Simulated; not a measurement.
How long does r²SCAN take for C2H7B2?

C2H7B2 has 11 atoms, and is taken here with a charge of +1 and with spin multiplicity 1. A run at the r²SCAN-D4/def2-SVP level (91 basis functions) finished in 1.6 s, on 2 threads of an Arm Neoverse V1. Every run below took under ten seconds.

Neighbour distances: C–C 1.52 Å, B–C 1.42 to 1.91 Å, C–H 1.09 to 1.14 Å, B–H 1.15 to 1.17 Å. Single points, run with an electronic-structure code. Hardware for each run: 2 threads of an Arm Neoverse V1.

Method     Basis                    Energy (hartree)  Wall time  Notes
r²SCAN-D4  def2-SVP (91 functions)  −129.56917        1.6 s      no search from other starts
HF         STO-3G (27 functions)    −127.31629        0.12 s

No cost ratio is given, since the runs differ in settings.

The r²SCAN-D4/def2-SVP run was launched with:
    dft run input.yaml --threads 2 --pin off --max-ram 4350MiB --events-out events.jsonl --progress --plain --runs-dir runs

Times are wall-clock times, each measured once on a shared host, where other jobs can slow it. The times of the program are those of a development build of December 2026. Unless noted, its times include a search for a lower state from other starts. The results hold for the settings shown, and need not be converged.
